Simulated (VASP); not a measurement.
# Mo12HS23 at 2 levels of theory: results, times and hardware

The system is a supercell of composition Mo12HS23 with a charge of +1 per cell. A run at the r²SCAN level (36 atoms, 3×4×2 k mesh) finished in 17 min in VASP, on one NVIDIA H100 GPU and 1 MPI rank on an AMD EPYC 7R13 (Zen 3).

Cell: 36 atoms, edges of 9.507, 6.338 and 12.324 Å, angles of 90°, 90° and 120°, 17.86 Å³ per atom. Single points with forces and stress, run with VASP 6.6.1. Settings: plane waves to 520 eV with PAW (H, Mo_sv, S); a 3×4×2 k mesh; no spin polarisation. Each one ran with one NVIDIA H100 GPU and 1 MPI rank on an AMD EPYC 7R13 (Zen 3).

| Method | Gap (eV) | Largest force (eV/Å) | Wall time | Notes |
| --- | --- | --- | --- | --- |
| PBE | none | 0.039 | 6.2 min |  |
| r²SCAN | none | 0.174 | 17 min | also field gradients |

No cost ratio is given, since the runs differ in settings. The time of r²SCAN includes a first step with PBE, which took 6.8 min.

Each step of the r²SCAN run was launched with `mpirun -np 1 vasp_std > vasp.out`.

Each time is the wall time of a single run on a host shared with other jobs, which makes it rough. Other jobs may have used the GPU too. Results belong to these settings; their convergence is not shown here.
